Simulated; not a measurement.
# CH4GeS at 11 levels of theory: results, times and hardware

CH4GeS (SMILES [CH2]1[S][GeH2]1) has 7 atoms, and is taken here as neutral and with spin multiplicity 1. A run at the CCSD(T)/def2-TZVPP level (177 basis functions) took 38 s, on 2 threads of an AMD EPYC 7B13 (Zen 3). Every run below took under a minute.

Neighbour distances include: Ge–S 2.19 Å, Ge–C 1.93 Å, C–S 1.85 Å, Ge–H 1.53 Å. Single points, run with an electronic-structure code. Hardware for each run: 2 threads of an AMD EPYC 7B13 (Zen 3).

| Method | Basis | Energy (hartree) | Correlation energy (hartree) | HOMO–LUMO gap (eV) | Dipole (D) | Wall time | Notes |
| --- | --- | --- | --- | --- | --- | --- | --- |
| LDA | def2-TZVPP (177 functions) | −2510.80449 | – | 4.12 | – | 1.3 s |  |
| revPBE-D4 | def2-TZVPP (177 functions) | −2515.49146 | – | 4.30 | – | 1.9 s |  |
| B97M-V | def2-TZVPP (177 functions) | −2515.23293 | – | 4.80 | – | 7.5 s |  |
| r²SCAN-D4 | def2-TZVPP (177 functions) | −2515.65884 | – | 4.71 | 2.11 | 4.4 s | also forces |
| HSE06-D4 | def2-TZVPP (177 functions) | −2515.26361 | – | 5.52 | – | 3.0 s |  |
| PBE0-D4 | def2-TZVPP (177 functions) | −2515.27329 | – | 6.30 | – | 2.9 s |  |
| r²SCAN0-D4 | def2-TZVPP (177 functions) | −2515.63153 | – | 6.58 | – | 4.8 s |  |
| B2PLYP | def2-TZVPP (177 functions) | −2515.18201 | – | – | – | 4.2 s | 15 frozen orbitals |
| MP2 | def2-QZVPP (336 functions) | −2514.04816 | −0.89386 | – | – | 15 s | 15 frozen orbitals |
| RPA@PBE | def2-TZVPP (177 functions) | −2514.03442 | −0.98545 | – | – | 3.2 s | 15 frozen orbitals |
| CCSD(T) | def2-TZVPP (177 functions) | −2513.75887 | −0.65961 | – | – | 38 s | 15 frozen orbitals |

At the same numerical settings on the same kind of machine, B2PLYP/def2-TZVPP took about 3.3 times as long as LDA/def2-TZVPP, RPA@PBE/def2-TZVPP about 2.5 times and CCSD(T)/def2-TZVPP about 30 times. No ratio to LDA/def2-TZVPP is drawn for r²SCAN-D4/def2-TZVPP or MP2/def2-QZVPP, since the runs differ in settings.

The CCSD(T)/def2-TZVPP run was launched with `dft run in.yaml --threads 2 --pin off --events-out ev --progress --plain --max-ram 4352MiB`.

Each time is the wall time of a single run on a shared host, where other jobs can slow it. The program was a development build of December 2026, and later builds may differ in speed. Unless noted, its times include a search for a lower state from other starts. Results belong to these settings; their convergence is not shown here.
